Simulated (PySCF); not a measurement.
# Timings for BGeSiNH5F: PBE, PBE0 and more

BGeSiNH5F (SMILES F[B]1N[SiH2][GeH2]1) has 10 atoms, and is taken here as neutral and with spin multiplicity 1. A run at the PBE0/def2-SVP level (117 basis functions) finished in 1.7 min in PySCF, on 1 thread of an Intel Xeon at 2.5 GHz (Skylake/Cascade Lake).

Neighbour distances include: Ge–Si 2.38 Å, B–Ge 2.10 Å, Si–N 1.77 Å, B–F 1.33 Å. Single points with forces, run with PySCF 2.14.0. Each run used 1 thread of an Intel Xeon at 2.5 GHz (Skylake/Cascade Lake).

| Method | Basis | Energy (hartree) | HOMO–LUMO gap (eV) | Dipole (D) | Wall time | Notes |
| --- | --- | --- | --- | --- | --- | --- |
| PBE | def2-TZVP (208 functions) | −2548.46888 | 4.99 | 1.38 | 10 min |  |
| HF | def2-SVP (117 functions) | −2545.39193 | 12.97 | 1.47 | 43 s |  |
| B3LYP | 6-31G* (109 functions) | −2548.81471 | 6.80 | 1.38 | 1.9 min | Cartesian functions |
| PBE0 | def2-SVP (117 functions) | −2547.98738 | 7.10 | 1.43 | 1.7 min |  |

At the same numerical settings on the same kind of machine, PBE0/def2-SVP took about 2.4 times as long as HF/def2-SVP. No ratio to HF/def2-SVP is drawn for B3LYP/6-31G*, since the runs differ in settings.

The PBE0/def2-SVP run was launched with `OMP_NUM_THREADS=1 python calc.py`.

Each time is the wall time of a single run on a shared host, where other jobs can slow it. The results hold for the settings shown, and need not be converged.
